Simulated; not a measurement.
The cost of calculations on C3H9MoNO

C3H9MoNO (SMILES C[N]=[Mo]([CH3])([CH3])=[O]) has 15 atoms, and is taken here as neutral and with spin multiplicity 3, which need not be its ground state. A run at the CCSD(T)/def2-SVP level (146 basis functions) finished in 2.2 min, on 2 threads of an Intel Xeon 6975P-C (Granite Rapids). Every run below took under five minutes.

Neighbour distances include: Mo–O 1.67 Å, Mo–N 1.91 Å, Mo–C 2.11 Å, C–N 1.39 Å. Single points, run with an electronic-structure code. Settings: unrestricted; core potential. Each run used 2 threads of an Intel Xeon 6975P-C (Granite Rapids).

Method   Basis                       Energy (hartree)  Correlation energy (hartree)  Wall time  Notes
MP2      def2-TZVPP (337 functions)  −317.24768        −1.50532                      50 s       5 frozen orbitals
CCSD(T)  def2-SVP (146 functions)    −316.65261        −1.23391                      2.2 min    5 frozen orbitals

No ratio is drawn from the two times, since the runs differ in settings.

Another geometry was used too. Neighbour distances include: Mo–O 1.68 Å, Mo–N 1.72 Å, Mo–C 2.11 Å, C–N 1.42 Å. Single point, run with an electronic-structure code. Settings: def2-SVPD (209 functions); unrestricted; core potential. PBE0 took 26 s on 2 threads of an Intel Xeon 6975P-C (Granite Rapids). Result: energy −317.36168 hartree.

The CCSD(T)/def2-SVP run was launched with:
    dft run input.yaml --threads 2 --pin off --max-ram 6090MiB --events-out events.jsonl --progress --plain --runs-dir runs

Times are wall-clock times, each measured once on a shared host, where other jobs can slow it. The times of the program are those of a development build of December 2026. Unless noted, its times include a search for a lower state from other starts. The results hold for the settings shown, and need not be converged.
